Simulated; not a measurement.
Timings for B2SiHOF: HF and r²SCAN

B2SiHOF (SMILES O=BB=[SiH]F) has 6 atoms, and is taken here as neutral and with spin multiplicity 1. A run at the r²SCAN-D4/def2-SVP level (79 basis functions) took 1.3 s, on 1 thread of an Intel Xeon 6975P-C (Granite Rapids). Every run below took under ten seconds.

Neighbour distances include: Si–F 1.63 Å, B–Si 1.82 Å, B–O 1.20 Å, B–B 1.57 Å. Single points, run with an electronic-structure code. Hardware for each run: 1 thread of an Intel Xeon 6975P-C (Granite Rapids).

Method     Basis                    Energy (hartree)  HOMO–LUMO gap (eV)  Wall time  Notes
r²SCAN-D4  def2-SVP (79 functions)  −514.43661        0.77                1.3 s      no search from other starts
HF         STO-3G (30 functions)    −506.71515        –                   0.16 s

No cost ratio is given, since the runs differ in settings.

The r²SCAN-D4/def2-SVP run was launched with:
    dft run input.yaml --threads 1 --pin off --max-ram 2610MiB --events-out events.jsonl --progress --plain --runs-dir runs

Each time is the wall time of a single run on a host shared with other jobs, which makes it rough. The program was a development build of December 2026, and later builds may differ in speed. Unless noted, its times include a search for a lower state from other starts. Results belong to these settings; their convergence is not shown here.
